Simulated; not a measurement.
# What PBE and CCSD(T) cost for AlSiH3ClF

AlSiH3ClF has 7 atoms, and is taken here as neutral and with spin multiplicity 1. A run at the CCSD(T)/def2-TZVPP level (199 basis functions) took 62 s, on 2 threads of an Arm Neoverse V2.

Neighbour distances include: Al–Si 2.54 Å, Si–F 1.83 Å, Al–F 1.95 Å, Cl–H 1.28 Å. No bond of normal length joins AlSiH2F and HCl, which come within 3.15 Å. Single points, computed with an electronic-structure code. Settings: def2-TZVPP (199 functions). Each one ran with 2 threads of an Arm Neoverse V2.

| Method | Energy (hartree) | Correlation energy (hartree) | HOMO–LUMO gap (eV) | Wall time | Notes |
| --- | --- | --- | --- | --- | --- |
| PBE-D4 | −1093.28898 | – | – | 2.1 s |  |
| r²SCAN-D4 | −1093.72231 | – | – | 4.7 s |  |
| B3LYP-D4 | −1093.92628 | – | – | 2.9 s |  |
| PBE0-D4 | −1093.37066 | – | 3.95 | 3.4 s |  |
| ωB97M-V | −1093.76739 | – | – | 10 s |  |
| CCSD(T) | −1092.33089 | −0.71742 | – | 62 s | 16 frozen orbitals |

At the same numerical settings on the same kind of machine, r²SCAN-D4 took about 2.2 times as long as PBE-D4, ωB97M-V about 4.8 times and CCSD(T) about 30 times.

The CCSD(T) run was launched with `dft run in.yaml --threads 2 --pin off --events-out ev --progress --plain --max-ram 4352MiB`.

Each time is the wall time of a single run on a shared host, where other jobs can slow it. The times of the program are those of a development build of December 2026. Unless noted, its times include a search for a lower state from other starts. Results belong to these settings; their convergence is not shown here.
